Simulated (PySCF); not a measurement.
# C15H16O4: results and run times by method

C15H16O4 (SMILES Cc1cc2c(c3c1CCOC3=O)C(=O)C(C)(C)C2O) has 35 atoms, and is taken here as neutral and with spin multiplicity 1. An NMR calculation at the B3LYP/pcSseg-1 level (403 basis functions) took 6.4 min in PySCF, on 1 thread of an AMD EPYC 9R14 (Zen 4).

Neighbour distances: C–O 1.20 to 1.42 Å, C–C 1.38 to 1.56 Å, O–H 0.96 Å, C–H 1.08 to 1.10 Å. NMR calculations, computed with PySCF 2.14.0 (with in-house routines). Settings: pcSseg-1 (403 functions); density fitting. Each one ran with 1 thread of an AMD EPYC 9R14 (Zen 4).
- PBE: 11 min; mean C shielding 79.7 ppm, mean H shielding 29.03 ppm, HOMO–LUMO gap 2.55 eV
- B3LYP: 6.4 min; mean C shielding 77.6 ppm, mean H shielding 29.22 ppm, HOMO–LUMO gap 4.51 eV
- PBE0: 11 min; mean C shielding 83.9 ppm, mean H shielding 29.09 ppm, HOMO–LUMO gap 4.92 eV

No ratio to PBE is drawn for B3LYP or PBE0, because of possibly different loads on the hosts. A busy host probably lengthened the runs of PBE, B3LYP and PBE0.

Times are wall-clock times, each measured once on a host shared with other jobs, which makes it rough. The results hold for the settings shown, and need not be converged.
